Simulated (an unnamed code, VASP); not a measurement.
# How long does r²SCAN take for Ca15AgSi8?

The system is a supercell of composition Ca15AgSi8 with a charge of −1 per cell. A run at the r²SCAN level (24 atoms, 3×3×3 k mesh) finished in 44 min in VASP, with 4 MPI ranks on an AMD EPYC 7R13 (Zen 3).

Starting cell: 24 atoms, edges of 10.234, 11.800 and 9.011 Å, angles of 57°, 75.3° and 47.6°, 27.63 Å³ per atom. Relaxation of the atoms, run with the unnamed code. Further output: populations and field gradients. Settings: plane waves to 420 eV with PAW; a 3×3×3 k mesh; no spin polarisation; PBE. Result: gap 0.14 eV.

Cell: 24 atoms, edges of 10.234, 11.800 and 9.011 Å, angles of 57°, 75.3° and 47.6°, 27.63 Å³ per atom. Its atoms' positions may differ from those above. Single point with forces, stress and field gradients, computed with VASP 6.6.1. Settings: plane waves to 440 eV with PAW (Ag, Ca_sv, Si); a 3×3×3 k mesh; no spin polarisation. r²SCAN took 44 min with 4 MPI ranks on an AMD EPYC 7R13 (Zen 3). Result: largest force 0.064 eV/Å.

The time of r²SCAN includes a first step with PBE, which took 9.9 min.

Each step of the r²SCAN run was launched with `mpirun -np 4 vasp_std > vasp.out`.

Times are wall-clock times, each measured once on a host shared with other jobs, which makes it rough. Gaps lie between the cell's highest filled and lowest empty level on the k mesh. The results hold for the settings shown, and need not be converged.
